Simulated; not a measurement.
# How long does r²SCAN take for CH3ClFGa?

CH3ClFGa has 7 atoms, and is taken here as neutral and with spin multiplicity 1. A run at the r²SCAN-D4/def2-SVP level (93 basis functions) needed 1.7 s, on 2 threads of an Arm Neoverse V1.

Neighbour distances include: Ga–F 2.07 Å, Ga–C 2.44 Å, C–Cl 1.81 Å, Cl–H 1.36 Å. Single points, run with an electronic-structure code. Each one ran with 2 threads of an Arm Neoverse V1.

| Method | Basis | Energy (hartree) | Wall time | Notes |
| --- | --- | --- | --- | --- |
| r²SCAN-D4 | def2-SVP (93 functions) | −2524.15747 | 1.7 s | no search from other starts |
| HF | STO-3G (40 functions) | −2492.44598 | 0.97 s |  |

No cost ratio is given, since the runs differ in settings.

The r²SCAN-D4/def2-SVP run was launched with `dft run input.yaml --threads 2 --pin off --max-ram 4350MiB --events-out events.jsonl --progress --plain --runs-dir runs`.

Times are wall-clock times, each measured once on a host shared with other jobs, which makes it rough. The program was a development build of December 2026, and later builds may differ in speed. Unless noted, its times include a search for a lower state from other starts. Results belong to these settings; their convergence is not shown here.
